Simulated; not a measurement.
C11H23HfN3 at 3 levels of theory: results, times and hardware

C11H23HfN3 has 38 atoms, and is taken here with a charge of +1 and with spin multiplicity 2. A run at the PBE0-D4/def2-TZVP level (612 basis functions) took 7.5 s, on one NVIDIA H100 GPU and 2 threads of an AMD EPYC 7R13 (Zen 3). Every run below took under a minute.

Neighbour distances include: Hf–N 2.07 to 2.08 Å, Hf–C 2.56 to 3.08 Å, C–N 1.45 to 1.46 Å, C–C 1.42 to 1.43 Å. Single points, run with an electronic-structure code. Settings: def2-TZVP (612 functions); unrestricted; no search from other starts; density fitting; core potential. Each run used one NVIDIA H100 GPU and 2 threads of an AMD EPYC 7R13 (Zen 3).

Method   Energy (hartree)  Wall time  Notes
PBE-D4   −644.62828        5.0 s      started from an earlier run
PBE0-D4  −644.64728        7.5 s
ωB97X-V  −645.15124        20 s       started from an earlier run

No ratio to PBE-D4 is drawn for PBE0-D4 or ωB97X-V, because of different settings or a start from an earlier run.

The PBE0-D4 run was launched with:
    dft run in.yaml --threads 2 --pin off --events-out ev --progress --plain --max-ram 22528MiB --backend cuda --devices 0, --max-vram 18GiB

Each time is the wall time of a single run on a host shared with other jobs, which makes it rough. Other jobs may have used the GPU too. The times of the program are those of a development build of December 2026. The results hold for the settings shown, and need not be converged.
